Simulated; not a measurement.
# Timings for Be2F3: PBE, CCSD(T) and more

Be2F3 has 5 atoms, and is taken here as neutral and with spin multiplicity 2. A run at the CCSD(T)/def2-TZVPP level (131 basis functions) needed 58 s, on 4 threads of an Arm Neoverse V1, building on an earlier run.

Neighbour distances: Be–F 1.39 to 1.58 Å, Be–Be 2.21 Å. Single points, run with an electronic-structure code. Settings: unrestricted. Each one ran with 4 threads of an Arm Neoverse V1.

| Method | Basis | Energy (hartree) | Correlation energy (hartree) | Dipole (D) | Wall time | Notes |
| --- | --- | --- | --- | --- | --- | --- |
| PBE-D4 | def2-TZVP (131 functions) | −329.03108 | – | – | 1.2 s | no search from other starts; started from an earlier run |
| revPBE-D4 | def2-TZVP (131 functions) | −329.26689 | – | – | 1.1 s | no search from other starts; started from an earlier run |
| B97M-V | def2-TZVP (131 functions) | −329.30957 | – | – | 4.5 s | no search from other starts; started from an earlier run |
| r²SCAN-D4 | def2-TZVP (131 functions) | −329.24208 | – | 1.11 | 3.0 s | no search from other starts; started from an earlier run; also forces |
| HF | STO-3G (25 functions) | −323.27219 | – | – | 0.15 s | no search from other starts |
| HSE06-D4 | def2-TZVP (131 functions) | −329.02567 | – | – | 1.6 s | no search from other starts; started from an earlier run |
| PBE0-D4 | def2-TZVP (131 functions) | −329.04057 | – | – | 1.4 s | no search from other starts; started from an earlier run |
| r²SCAN0-D4 | def2-TZVP (131 functions) | −329.20181 | – | – | 2.8 s | no search from other starts; started from an earlier run |
| B2GP-PLYP | def2-SVPD (93 functions) | −328.69106 | – | – | 4.6 s | 3 frozen orbitals; also forces |
| MP2 | def2-TZVP (131 functions) | −328.84863 | −0.88059 | – | 0.95 s | 3 frozen orbitals; no search from other starts; started from an earlier run |
| RPA@PBE | def2-TZVP (131 functions) | −329.26915 | −1.34906 | – | 2.1 s | 3 frozen orbitals; no search from other starts; started from an earlier run |
| CCSD(T) | def2-TZVPP (131 functions) | −328.87783 | −0.90980 | – | 58 s | 3 frozen orbitals; no search from other starts; started from an earlier run |

No ratio to PBE-D4/def2-TZVP is drawn for the higher levels, because of different settings or a start from an earlier run.

The CCSD(T)/def2-TZVPP run was launched with `dft run in.yaml --threads 4 --pin off --events-out ev --progress --plain --max-ram 3916MiB`.

Each time is the wall time of a single run on a shared host, where other jobs can slow it. The times of the program are those of a development build of December 2026. Unless noted, its times include a search for a lower state from other starts. Results belong to these settings; their convergence is not shown here.
